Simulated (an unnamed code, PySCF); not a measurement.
The cost of calculations on C4H9O

C4H9O (SMILES CC=[O+]CC) has 14 atoms, and is taken here with a charge of +1 and with spin multiplicity 1. A run at the MP2/6-311+G** level (164 basis functions) needed 4.3 min in PySCF, on 1 thread of an Intel Xeon at 2.5 GHz (Skylake/Cascade Lake).

Neighbour distances: C–O 1.24 to 1.49 Å, C–C 1.45 to 1.50 Å, C–H 1.09 to 1.10 Å. Single points with forces, computed with PySCF 2.14.0. Each one ran with 1 thread of an Intel Xeon at 2.5 GHz (Skylake/Cascade Lake).

Method  Basis                      Energy (hartree)  Correlation energy (hartree)  HOMO–LUMO gap (eV)  Wall time  Notes
SVWN5   6-31G (63 functions)       −230.66995        –                             4.36                41 s
HF      def2-SVP (115 functions)   −231.14257        –                             15.30               39 s
B3LYP   6-31G* (93 functions)      −232.78533        –                             6.80                81 s       Cartesian functions
PBE0    def2-SVP (115 functions)   −232.33206        –                             7.13                2.1 min
MP2     def2-SVP (115 functions)   −231.87049        −0.72792                      –                   65 s       5 frozen orbitals
MP2     6-311+G** (164 functions)  −232.15053        −0.77450                      –                   4.3 min    5 frozen orbitals

No ratio to SVWN5/6-31G is drawn for the higher levels, since the runs differ in settings.

Another geometry was used too. Neighbour distances: C–O 1.25 to 1.44 Å, C–C 1.45 to 1.52 Å, C–H 1.09 to 1.10 Å. Single point, computed with the unnamed code. Settings: def2-SVP (115 functions); no search from other starts. r²SCAN-D4 result: energy −232.45836 hartree.

The MP2/6-311+G** run was launched with:
    OMP_NUM_THREADS=1 python input.py

Times are wall-clock times, each measured once on a host shared with other jobs, which makes it rough. The unnamed code was a development build of December 2026. The results hold for the settings shown, and need not be converged.
